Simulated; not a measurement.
# What PBE and RPA@PBE cost for W4

W4 has 4 atoms, and is taken here with a charge of −1 and with spin multiplicity 2. A run at the RPA@PBE/def2-TZVPD level (172 basis functions) finished in 15 s, on 4 threads of an Arm Neoverse V1, building on an earlier run.

Neighbour distances: W–W 2.34 to 3.77 Å. Single points, run with an electronic-structure code. Settings: def2-TZVPD (172 functions); unrestricted; no search from other starts; core potential; started from an earlier run. Each one ran with 4 threads of an Arm Neoverse V1.

| Method | Energy (hartree) | Correlation energy (hartree) | Wall time | Notes |
| --- | --- | --- | --- | --- |
| BLYP-D4 | −268.25285 | – | 21 s |  |
| PBE-D4 | −268.47094 | – | 8.5 s |  |
| B97M-V | −268.19310 | – | 41 s |  |
| r²SCAN-D4 | −268.38976 | – | 56 s |  |
| BHLYP-D4 | −267.63417 | – | 24 s |  |
| PBE0-D4 | −268.19078 | – | 22 s |  |
| PBE-QIDH | −267.65474 | – | 19 s | no frozen orbitals |
| MP2 | −266.80950 | −1.45698 | 9.0 s | no frozen orbitals |
| RPA@PBE | −267.33680 | −2.28614 | 15 s | no frozen orbitals |

No ratio to PBE-D4 is drawn for the higher levels, because of a start from an earlier run. The highest filled level lies above zero in at least one run, where the extra charge is then held only by the finite basis. ⟨S²⟩ of the unrestricted determinant reaches 6.62, against 0.75 for a pure spin state.

The RPA@PBE run was launched with `dft run in.yaml --threads 4 --pin off --events-out ev --progress --plain --max-ram 3916MiB`.

Each time is the wall time of a single run on a host shared with other jobs, which makes it rough. The times of the program are those of a development build of December 2026. Results belong to these settings; their convergence is not shown here.
